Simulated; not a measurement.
# The cost of calculations on CH3S2

CH3S2 has 6 atoms, and is taken here as neutral and with spin multiplicity 2. A run at the CCSD(T)/def2-TZVPP level (157 basis functions) took 84 s, on 2 threads of an Arm Neoverse V1. Every run below took under five minutes.

Neighbour distances: S–S 2.21 Å, C–S 1.62 Å, S–H 1.34 to 1.38 Å, C–H 1.09 Å. Single points, computed with an electronic-structure code. Settings: def2-TZVPP (157 functions); unrestricted. Each run used 2 threads of an Arm Neoverse V1.
- PBE-D4: 2.9 s; energy −835.79196 hartree
- r²SCAN-D4: 8.5 s; energy −836.10210 hartree
- B3LYP-D4: 5.0 s; energy −836.22016 hartree
- PBE0-D4: 5.5 s; energy −835.85061 hartree
- ωB97M-V: 16 s; energy −836.09873 hartree
- CCSD(T) (11 frozen orbitals): 84 s; energy −835.13039 hartree, correlation energy −0.58395 hartree

No ratio to PBE-D4 is drawn for the higher levels, because of different settings or searches for a lower state.

The CCSD(T) run was launched with `dft run in.yaml --threads 2 --pin off --events-out ev --progress --plain --max-ram 4352MiB`.

Times are wall-clock times, each measured once on a host shared with other jobs, which makes it rough. The times of the program are those of a development build of December 2026. Unless noted, its times include a search for a lower state from other starts. The results hold for the settings shown, and need not be converged.
